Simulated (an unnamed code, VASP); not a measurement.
# WRu at 7 levels of theory: results, times and hardware

The system is a crystal of composition WRu. A relaxation of cell and atoms at the HSE06 level (2 atoms, 6×6×3 k mesh) took 47 s in the unnamed code, on 2 threads of an Arm Neoverse V2.

Starting cell: 2 atoms, space group P-6m2, edges of 2.767, 2.767 and 4.462 Å, angles of 90°, 90° and 120°, 14.79 Å³ per atom. Relaxations of cell and atoms, run with the unnamed code. Settings: no spin polarisation.

| Method | Basis | k mesh | Relaxed volume (Å³/atom) | Gap (eV) | Wall time | Hardware | Notes |
| --- | --- | --- | --- | --- | --- | --- | --- |
| PBE-D3(BJ) | PAW, 420 eV | 11×11×6 | 14.64 | none | 22 s | 2 threads, Intel Xeon at 2.5 GHz (Skylake/Cascade Lake) | also fields on a grid |
| RPBE-D3(BJ) | PAW, 420 eV | 11×11×6 | 13.25 | none | 30 s | 2 threads, Intel Xeon at 2.5 GHz (Skylake/Cascade Lake) | also fields on a grid |
| r²SCAN+rVV10 | PAW, 500 eV | 11×11×6 | 14.60 | none | 28 s | 2 threads, Intel Xeon at 2.7 GHz |  |
| HSE06 | PAW, 420 eV | 6×6×3 | 14.54 | none | 47 s | 2 threads, Arm Neoverse V2 |  |
| PBE0 | PAW, 420 eV | 6×6×3 | 14.55 | none | 49 s | 2 threads, Arm Neoverse V2 |  |

No ratio to PBE-D3(BJ) is drawn for r²SCAN+rVV10, HSE06 or PBE0, since the runs differ in hardware and settings.

The cell is the same as at the start above. Single points with forces and stress, run with VASP 6.6.1. Settings: no spin polarisation.

| Method | Basis | k mesh | Gap (eV) | Pressure (GPa) | Hardware | Notes |
| --- | --- | --- | --- | --- | --- | --- |
| PBE | PAW (Ru_pv, W_sv), 520 eV | 11×11×6 | none | 4.5 | 1 MPI rank, Intel Xeon Platinum 8375C (Ice Lake) | also fields on a grid |
| r²SCAN | PAW (Ru_sv, W_sv), 620 eV | 9×9×4 | none | −0.4 | 1 MPI rank, Intel Xeon 6975P-C (Granite Rapids) |  |
| PBE0 | PAW (Ru_pv, W_sv), 400 eV | 6×6×4 | none | −4.2 | 1 MPI rank, Intel Xeon Platinum 8375C (Ice Lake) |  |

The cell is the same as above. Single points with forces and stress, computed with the unnamed code. Settings: plane waves to 420 eV with PAW; a 6×6×4 k mesh; no spin polarisation.

| Method | Gap (eV) | Pressure (GPa) | Wall time | Hardware |
| --- | --- | --- | --- | --- |
| PBE | none | 5.1 | 1.2 s | 1 thread, Arm Neoverse V2 |
| HSE06 | none | −4.2 | 10 s | 1 × NVIDIA H100 + 2 threads, AMD EPYC 7R13 (Zen 3) |

No ratio is drawn from the two times, since the runs differ in hardware and settings.

The HSE06 (relaxation) run was launched with `dft run input.yaml --threads 2 --pin off --max-ram 5632MiB --backend cpu --events-out ev --progress --plain --runs-dir out`.

Times are wall-clock times, each measured once on a shared host, where other jobs can slow it. Other jobs may have used the GPU too. The unnamed code was a development build of December 2026, and later builds may differ in speed. The 6×6×3 mesh is coarse, and a denser one would cost more. The results hold for the settings shown, and need not be converged.
